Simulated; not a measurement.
# Timings for GeSiP: PBE, CCSDT(Q) and more

GeSiP has 3 atoms, and is taken here as neutral and with spin multiplicity 6, which need not be its ground state. A run at the CCSDT(Q)/cc-pVTZ level (111 basis functions) finished in 60 s, on one NVIDIA H100 GPU and 2 threads of an AMD EPYC 7R13 (Zen 3). Every run below took under five minutes.

Neighbour distances: Ge–P 2.45 Å, Ge–Si 2.25 Å, Si–P 2.25 Å. Single points, run with an electronic-structure code.

| Method | Basis | Energy (hartree) | Correlation energy (hartree) | Wall time | Hardware | Notes |
| --- | --- | --- | --- | --- | --- | --- |
| PBE | cc-pVTZ (111 functions) | −2707.10482 | – | 8.5 s | 1 × NVIDIA H100 + 2 threads, AMD EPYC 7R13 (Zen 3) | unrestricted |
| r²SCAN | cc-pVTZ (111 functions) | −2707.66031 | – | 13 s | 1 × NVIDIA H100 + 2 threads, AMD EPYC 7R13 (Zen 3) | unrestricted |
| HF | cc-pVTZ (111 functions) | −2704.95827 | – | 17 s | 1 thread, AMD EPYC 7R13 (Zen 3) | unrestricted |
| B3LYP | cc-pVTZ (111 functions) | −2707.78951 | – | 6.5 s | 1 × NVIDIA H100 + 2 threads, AMD EPYC 7R13 (Zen 3) | unrestricted |
| PBE0 | cc-pVTZ (111 functions) | −2707.21124 | – | 13 s | 1 × NVIDIA H100 + 2 threads, AMD EPYC 7R13 (Zen 3) | unrestricted |
| ωB97M-V | cc-pVTZ (111 functions) | −2707.55711 | – | 20 s | 1 × NVIDIA H100 + 2 threads, AMD EPYC 7R13 (Zen 3) | unrestricted |
| B2PLYP | cc-pVTZ (111 functions) | −2707.05745 | – | 10 s | 1 × NVIDIA H100 + 2 threads, AMD EPYC 7R13 (Zen 3) | 24 frozen orbitals; unrestricted |
| MP2 | cc-pVDZ (63 functions) | −2705.07459 | −0.22192 | 32 s | 1 thread, AMD EPYC | 24 frozen orbitals; restricted open-shell |
| RPA@PBE | cc-pVTZ (111 functions) | −2705.42600 | −0.50760 | 12 s | 1 × NVIDIA H100 + 2 threads, AMD EPYC 7R13 (Zen 3) | 24 frozen orbitals; unrestricted |
| CCSD(T) | cc-pVTZ (111 functions) | −2705.27581 | −0.31754 | 11 s | 1 × NVIDIA H100 + 2 threads, AMD EPYC 7R13 (Zen 3) | 24 frozen orbitals; unrestricted |
| CCSDT(Q) | cc-pVTZ (111 functions) | −2705.27937 | −0.32109 | 60 s | 1 × NVIDIA H100 + 2 threads, AMD EPYC 7R13 (Zen 3) | 24 frozen orbitals; unrestricted |

No ratio to PBE/cc-pVTZ is drawn for the higher levels, because of different hardware or settings or searches for a lower state. CCSDT(Q)/cc-pVTZ lies 3.56 millihartree below CCSD(T)/cc-pVTZ.

The CCSDT(Q)/cc-pVTZ run was launched with `dft run in.yaml --threads 2 --pin off --events-out ev --progress --plain --max-ram 24576MiB --backend cuda --devices 0, --max-vram 18GiB`.

Times are wall-clock times, each measured once on a host shared with other jobs, which makes it rough. Other jobs may have used the GPU too. The times of the program are those of a development build of December 2026. Unless noted, its times include a search for a lower state from other starts. The results hold for the settings shown, and need not be converged.
